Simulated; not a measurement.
# What r²SCAN and CCSD(T) cost for CH4GeNZn

CH4GeNZn has 8 atoms, and is taken here with a charge of +1 and with spin multiplicity 1. A run at the CCSD(T)/def2-SVP level (111 basis functions) needed 11 s, on 2 threads of an Intel Xeon 6975P-C (Granite Rapids).

Neighbour distances include: Zn–Ge 2.47 Å, Ge–C 2.02 Å, C–N 1.30 Å, Ge–H 1.59 Å. Single points, computed with an electronic-structure code. Each run used 2 threads of an Intel Xeon 6975P-C (Granite Rapids).

| Method | Basis | Energy (hartree) | Correlation energy (hartree) | Wall time | Notes |
| --- | --- | --- | --- | --- | --- |
| MP2 | def2-TZVPP (230 functions) | −3949.01577 | −1.42319 | 6.9 s | 16 frozen orbitals |
| CCSD(T) | def2-SVP (111 functions) | −3947.88184 | −0.90439 | 11 s | 16 frozen orbitals |

No cost ratio is given, since the runs differ in settings.

Another geometry was used too. Neighbour distances include: Zn–Ge 2.43 Å, Ge–C 2.05 Å, C–N 1.28 Å, Ge–H 1.60 Å. Single point, computed with an electronic-structure code. Settings: def2-SVP (111 functions); no search from other starts. r²SCAN-D4 took 1.2 s on 2 threads of an Intel Xeon 6975P-C (Granite Rapids). Result: energy −3950.71273 hartree, HOMO–LUMO gap 2.75 eV.

The CCSD(T)/def2-SVP run was launched with `dft run input.yaml --threads 2 --pin off --max-ram 4350MiB --events-out events.jsonl --progress --plain --runs-dir runs`.

Times are wall-clock times, each measured once on a host shared with other jobs, which makes it rough. The program was a development build of December 2026, and later builds may differ in speed. Unless noted, its times include a search for a lower state from other starts. The results hold for the settings shown, and need not be converged.
